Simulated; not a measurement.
# The cost of calculations on C3HAlNa

C3HAlNa has 6 atoms, and is taken here as neutral and with spin multiplicity 2. A run at the r²SCAN-D4/def2-SVP level (80 basis functions) finished in 4.2 s, on 1 thread of an Intel Xeon 6975P-C (Granite Rapids). Every run below took under ten seconds.

Neighbour distances include: Na–Al 2.80 Å, Al–C 2.02 to 2.12 Å, Na–C 2.20 to 2.43 Å, C–C 1.31 to 1.36 Å. Single points, run with an electronic-structure code. Settings: unrestricted. Hardware for each run: 1 thread of an Intel Xeon 6975P-C (Granite Rapids).

| Method | Basis | Energy (hartree) | Wall time | Notes |
| --- | --- | --- | --- | --- |
| r²SCAN-D4 | def2-SVP (80 functions) | −519.15411 | 4.2 s | no search from other starts |
| HF | STO-3G (34 functions) | −511.44774 | 0.36 s |  |

No cost ratio is given, since the runs differ in settings. ⟨S²⟩ of the unrestricted determinant reaches 1.03, against 0.75 for a pure spin state.

The r²SCAN-D4/def2-SVP run was launched with `dft run input.yaml --threads 1 --pin off --max-ram 2610MiB --events-out events.jsonl --progress --plain --runs-dir runs`.

Times are wall-clock times, each measured once on a host shared with other jobs, which makes it rough. The program was a development build of December 2026, and later builds may differ in speed. Unless noted, its times include a search for a lower state from other starts. Results belong to these settings; their convergence is not shown here.
